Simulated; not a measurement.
# CH6AlF: results and run times by method

CH6AlF has 9 atoms, and is taken here as neutral and with spin multiplicity 1. A geometry optimisation at the B3LYP-D4/def2-SVP level (76 basis functions) took 10 s, on 2 threads of an Arm Neoverse V1. Every run below took under a minute.

Neighbour distances at the start: Al–F 1.73 Å, Al–H 1.57 to 1.58 Å, C–H 1.09 to 1.11 Å. No bond of normal length joins AlH2F and CH4, which come within 2.19 Å. Geometry optimisation, run with an electronic-structure code. Settings: def2-SVP (76 functions). B3LYP-D4 took 10 s on 2 threads of an Arm Neoverse V1. Result: energy −383.89066 hartree, dipole 1.92 D.

Neighbour distances at the start: Al–F 1.68 Å, Al–H 1.59 Å, C–H 1.11 Å. No bond of normal length joins AlH2F and CH4, which come within 2.12 Å. Geometry optimisation, computed with an electronic-structure code. Settings: def2-SVP (76 functions). LDA took 21 s on 1 thread of an Arm Neoverse V2. Result: energy −381.72765 hartree, dipole 2.53 D.

The B3LYP-D4 run was launched with `dft run input.yaml --threads 2 --pin off --max-ram 3072MiB --backend cpu --events-out ev --progress --plain --runs-dir out`.

Each time is the wall time of a single run on a shared host, where other jobs can slow it. The program was a development build of December 2026, and later builds may differ in speed. Unless noted, its times include a search for a lower state from other starts. Results belong to these settings; their convergence is not shown here.
